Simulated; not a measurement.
# How long does r²SCAN take for C2H5ISn?

C2H5ISn has 9 atoms, and is taken here as neutral and with spin multiplicity 1. A run at the r²SCAN-D4/def2-SVP level (105 basis functions) took 1.4 s, on 2 threads of an Intel Xeon Platinum 8488C (Sapphire Rapids).

Neighbour distances: Sn–I 2.91 Å, C–I 2.20 Å, Sn–C 2.25 to 2.28 Å, C–H 1.08 to 1.09 Å. Single points, run with an electronic-structure code. Hardware for each run: 2 threads of an Intel Xeon Platinum 8488C (Sapphire Rapids).

| Method | Basis | Energy (hartree) | Wall time | Notes |
| --- | --- | --- | --- | --- |
| r²SCAN-D4 | def2-SVP (105 functions) | −591.28199 | 1.4 s | no search from other starts; core potential |
| HF | STO-3G (69 functions) | −12891.68821 | 1.1 s |  |

No cost ratio is given, since the runs differ in settings.

The r²SCAN-D4/def2-SVP run was launched with `dft run input.yaml --threads 2 --pin off --max-ram 4350MiB --events-out events.jsonl --progress --plain --runs-dir runs`.

Each time is the wall time of a single run on a shared host, where other jobs can slow it. The times of the program are those of a development build of December 2026. Unless noted, its times include a search for a lower state from other starts. The results hold for the settings shown, and need not be converged.
